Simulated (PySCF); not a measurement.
# C5H9P: results and run times by method

C5H9P (SMILES CCC(C)C#P) has 15 atoms, and is taken here as neutral and with spin multiplicity 1. An NMR calculation at the PBE0/pcSseg-1 level (154 basis functions) needed 22 s in PySCF, on 1 thread of an Intel Xeon Platinum 8488C (Sapphire Rapids). Every run below took under a minute.

Neighbour distances: C–P 1.55 Å, C–C 1.45 to 1.54 Å, C–H 1.09 to 1.10 Å. NMR calculations, run with PySCF 2.14.0 (with in-house routines). Settings: pcSseg-1 (154 functions); density fitting. Each run used 1 thread of an Intel Xeon Platinum 8488C (Sapphire Rapids).

| Method | Mean C shielding (ppm) | Mean H shielding (ppm) | HOMO–LUMO gap (eV) | Wall time | Notes |
| --- | --- | --- | --- | --- | --- |
| PW91 | 117.9 | 30.13 | 4.53 | 22 s |  |
| PBE0 | 123.9 | 30.24 | 6.49 | 22 s | also field gradients and fields on a grid |
| ωB97X-D | 123.6 | 30.38 | 10.06 | 19 s |  |

With matching settings and hardware, ωB97X-D took about 0.88 times as long as PW91. A ratio under one can come from fewer iterations or a quieter host. No ratio to PW91 is drawn for PBE0, since the runs differ in settings.

Each time is the wall time of a single run on a host shared with other jobs, which makes it rough. The results hold for the settings shown, and need not be converged.
